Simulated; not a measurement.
# C3H4SSi at 11 levels of theory: results, times and hardware

C3H4SSi (SMILES C#CC1[SiH2]S1) has 9 atoms, and is taken here as neutral and with spin multiplicity 1. A run at the CCSD(T)/def2-TZVPP level (233 basis functions) needed 95 s, on 2 threads of an Intel Xeon at 2.8 GHz. Every run below took under five minutes.

Neighbour distances include: Si–S 2.08 Å, C–S 1.88 Å, Si–C 1.86 Å, C–C 1.20 to 1.43 Å. Single points, run with an electronic-structure code. Hardware for each run: 2 threads of an Intel Xeon at 2.8 GHz.

| Method | Basis | Energy (hartree) | Correlation energy (hartree) | HOMO–LUMO gap (eV) | Dipole (D) | Wall time | Notes |
| --- | --- | --- | --- | --- | --- | --- | --- |
| LDA | def2-TZVPP (233 functions) | −800.78742 | – | 4.37 | – | 1.7 s |  |
| BLYP-D4 | def2-TZVPP (233 functions) | −804.36591 | – | 4.43 | – | 2.8 s |  |
| B97M-V | def2-TZVPP (233 functions) | −804.22988 | – | 4.95 | – | 10 s |  |
| r²SCAN-D4 | def2-TZVPP (233 functions) | −804.27621 | – | 4.93 | 1.66 | 6.5 s | also forces |
| BHLYP-D4 | def2-TZVPP (233 functions) | −804.33144 | – | 8.30 | – | 4.2 s |  |
| HSE06-D4 | def2-TZVPP (233 functions) | −803.97964 | – | 5.68 | – | 4.4 s |  |
| PBE0-D4 | def2-TZVPP (233 functions) | −804.00062 | – | 6.45 | – | 4.0 s |  |
| PBE-QIDH | def2-TZVPP (233 functions) | −803.80124 | – | – | – | 7.5 s | 13 frozen orbitals |
| MP2 | def2-QZVPP (431 functions) | −803.21927 | −0.80870 | – | – | 26 s | 13 frozen orbitals |
| RPA@PBE | def2-TZVPP (233 functions) | −803.57704 | −1.24767 | – | – | 6.0 s | 13 frozen orbitals |
| CCSD(T) | def2-TZVPP (233 functions) | −803.21883 | −0.83295 | – | – | 95 s | 13 frozen orbitals |

With matching settings and hardware, PBE-QIDH/def2-TZVPP took about 4.4 times as long as LDA/def2-TZVPP, RPA@PBE/def2-TZVPP about 3.5 times and CCSD(T)/def2-TZVPP about 56 times. No ratio to LDA/def2-TZVPP is drawn for r²SCAN-D4/def2-TZVPP or MP2/def2-QZVPP, since the runs differ in settings.

The CCSD(T)/def2-TZVPP run was launched with `dft run in.yaml --threads 2 --pin off --events-out ev --progress --plain --max-ram 4352MiB`.

Each time is the wall time of a single run on a host shared with other jobs, which makes it rough. The times of the program are those of a development build of December 2026. Unless noted, its times include a search for a lower state from other starts. The results hold for the settings shown, and need not be converged.
